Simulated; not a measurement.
What r²SCAN and CCSD(T) cost for C4H4ClNS2

C4H4ClNS2 (SMILES CSc1scnc1Cl) has 12 atoms, and is taken here as neutral and with spin multiplicity 1. A run at the CCSD(T)/def2-SVP level (144 basis functions) took 26 s, on 4 threads of an Arm Neoverse V2.

Neighbour distances include: C–Cl 1.72 Å, C–S 1.73 to 1.82 Å, C–N 1.31 to 1.35 Å, C–C 1.39 Å. Single points, computed with an electronic-structure code. Hardware for each run: 4 threads of an Arm Neoverse V2.

Method   Basis                       Energy (hartree)  Correlation energy (hartree)  Wall time  Notes
MP2      def2-TZVPP (337 functions)  −1464.27534       −1.38464                      11 s       20 frozen orbitals
CCSD(T)  def2-SVP (144 functions)    −1463.40668       −1.19275                      26 s       20 frozen orbitals

No ratio is drawn from the two times, since the runs differ in settings.

Another geometry was used too. Neighbour distances include: C–Cl 1.71 Å, C–S 1.73 to 1.82 Å, C–N 1.28 to 1.35 Å, C–C 1.37 Å. Single point, run with an electronic-structure code. Settings: def2-SVP (144 functions); no search from other starts. r²SCAN-D4 took 2.1 s on 4 threads of an Arm Neoverse V2. Result: energy −1465.40684 hartree.

The CCSD(T)/def2-SVP run was launched with:
    dft run input.yaml --threads 4 --pin off --max-ram 7830MiB --events-out events.jsonl --progress --plain --runs-dir runs

Times are wall-clock times, each measured once on a host shared with other jobs, which makes it rough. The times of the program are those of a development build of December 2026. Unless noted, its times include a search for a lower state from other starts. Results belong to these settings; their convergence is not shown here.
